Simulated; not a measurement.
Timings for GaSi2NH3: HF and r²SCAN

GaSi2NH3 has 7 atoms, and is taken here as neutral and with spin multiplicity 2. A run at the r²SCAN-D4/def2-SVP level (97 basis functions) took 3.9 s, on 2 threads of an Intel Xeon Platinum 8259CL (Cascade Lake).

Neighbour distances: Ga–Si 2.59 Å, Si–N 1.63 to 1.68 Å, Si–H 1.46 Å. No bond of normal length joins GaSi2NH2 and H, which come within 1.94 Å. Single points, computed with an electronic-structure code. Settings: unrestricted. Each run used 2 threads of an Intel Xeon Platinum 8259CL (Cascade Lake).

Method     Basis                    Energy (hartree)  Wall time  Notes
r²SCAN-D4  def2-SVP (97 functions)  −2559.73712       3.9 s      no search from other starts
HF         STO-3G (44 functions)    −2527.52071       18 s

No ratio is drawn from the two times, since the runs differ in settings. ⟨S²⟩ of the unrestricted determinant reaches 2.28, against 0.75 for a pure spin state.

The r²SCAN-D4/def2-SVP run was launched with:
    dft run input.yaml --threads 2 --pin off --max-ram 4350MiB --events-out events.jsonl --progress --plain --runs-dir runs

Times are wall-clock times, each measured once on a shared host, where other jobs can slow it. The program was a development build of December 2026, and later builds may differ in speed. Unless noted, its times include a search for a lower state from other starts. The results hold for the settings shown, and need not be converged.
